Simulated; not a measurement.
# Timings for Si2NH7SO: LDA, CCSD(T) and more

Si2NH7SO (SMILES N[SiH](S)O[SiH3]) has 12 atoms, and is taken here as neutral and with spin multiplicity 1. A run at the CCSD(T)/def2-TZVPP level (286 basis functions) needed 4.4 min, on 4 threads of an Arm Neoverse V1. Every run below took under five minutes.

Neighbour distances include: Si–S 2.13 Å, Si–O 1.63 to 1.64 Å, Si–N 1.70 Å, S–H 1.34 Å. Single points, run with an electronic-structure code. Each one ran with 4 threads of an Arm Neoverse V1.

| Method | Basis | Energy (hartree) | Correlation energy (hartree) | HOMO–LUMO gap (eV) | Dipole (D) | Wall time | Notes |
| --- | --- | --- | --- | --- | --- | --- | --- |
| LDA | def2-TZVPP (286 functions) | −1106.88966 | – | 5.33 | – | 1.6 s |  |
| BLYP-D4 | def2-TZVPP (286 functions) | −1111.58499 | – | 5.41 | – | 2.6 s |  |
| B97M-V | def2-TZVPP (286 functions) | −1111.33254 | – | 6.02 | – | 12 s |  |
| r²SCAN-D4 | def2-TZVPP (286 functions) | −1111.46796 | – | 6.15 | 2.31 | 6.5 s | also forces |
| BHLYP-D4 | def2-TZVPP (286 functions) | −1111.56288 | – | 9.49 | – | 4.5 s |  |
| HSE06-D4 | def2-TZVPP (286 functions) | −1111.06075 | – | 6.80 | – | 4.9 s |  |
| PBE0-D4 | def2-TZVPP (286 functions) | −1111.08855 | – | 7.58 | – | 4.5 s |  |
| PBE-QIDH | def2-TZVPP (286 functions) | −1110.81414 | – | – | – | 7.5 s | 17 frozen orbitals |
| MP2 | def2-QZVPP (534 functions) | −1110.03101 | −0.94189 | – | – | 31 s | 17 frozen orbitals |
| RPA@PBE | def2-TZVPP (286 functions) | −1110.45385 | −1.47195 | – | – | 7.0 s | 17 frozen orbitals |
| CCSD(T) | def2-TZVPP (286 functions) | −1110.01469 | −0.96269 | – | – | 4.4 min | 17 frozen orbitals |

On like hardware and at like settings, PBE-QIDH/def2-TZVPP took about 4.7 times as long as LDA/def2-TZVPP, RPA@PBE/def2-TZVPP about 4.4 times and CCSD(T)/def2-TZVPP about 170 times. No ratio to LDA/def2-TZVPP is drawn for r²SCAN-D4/def2-TZVPP or MP2/def2-QZVPP, since the runs differ in settings.

The CCSD(T)/def2-TZVPP run was launched with `dft run in.yaml --threads 4 --pin off --events-out ev --progress --plain --max-ram 10444MiB`.

Each time is the wall time of a single run on a shared host, where other jobs can slow it. The program was a development build of December 2026, and later builds may differ in speed. Unless noted, its times include a search for a lower state from other starts. The results hold for the settings shown, and need not be converged.
